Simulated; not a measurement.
# Timings for C2H5LiN: PBE, CCSD(T) and more

C2H5LiN has 9 atoms, and is taken here with a charge of +1 and with spin multiplicity 1. A run at the CCSD(T)/def2-TZVPP level (182 basis functions) took 26 s, on 2 threads of an AMD EPYC 9R14 (Zen 4). Every run below took under a minute.

Neighbour distances: C–N 1.28 to 1.41 Å, Li–C 2.07 Å, N–H 1.02 Å, C–H 1.08 to 1.09 Å. Single points, computed with an electronic-structure code. Settings: def2-TZVPP (182 functions). Each run used 2 threads of an AMD EPYC 9R14 (Zen 4).

| Method | Energy (hartree) | Correlation energy (hartree) | HOMO–LUMO gap (eV) | Wall time | Notes |
| --- | --- | --- | --- | --- | --- |
| PBE-D4 | −141.10108 | – | – | 1.7 s |  |
| r²SCAN-D4 | −141.20879 | – | – | 3.1 s |  |
| B3LYP-D4 | −141.31263 | – | – | 2.2 s |  |
| PBE0-D4 | −141.11353 | – | 5.12 | 2.7 s |  |
| ωB97M-V | −141.21596 | – | – | 4.8 s |  |
| CCSD(T) | −140.99328 | −0.63573 | – | 26 s | 3 frozen orbitals |

With matching settings and hardware, r²SCAN-D4 took about 1.8 times as long as PBE-D4, ωB97M-V about 2.8 times and CCSD(T) about 15 times.

The CCSD(T) run was launched with `dft run in.yaml --threads 2 --pin off --events-out ev --progress --plain --max-ram 4352MiB`.

Each time is the wall time of a single run on a host shared with other jobs, which makes it rough. The times of the program are those of a development build of December 2026. Unless noted, its times include a search for a lower state from other starts. The results hold for the settings shown, and need not be converged.
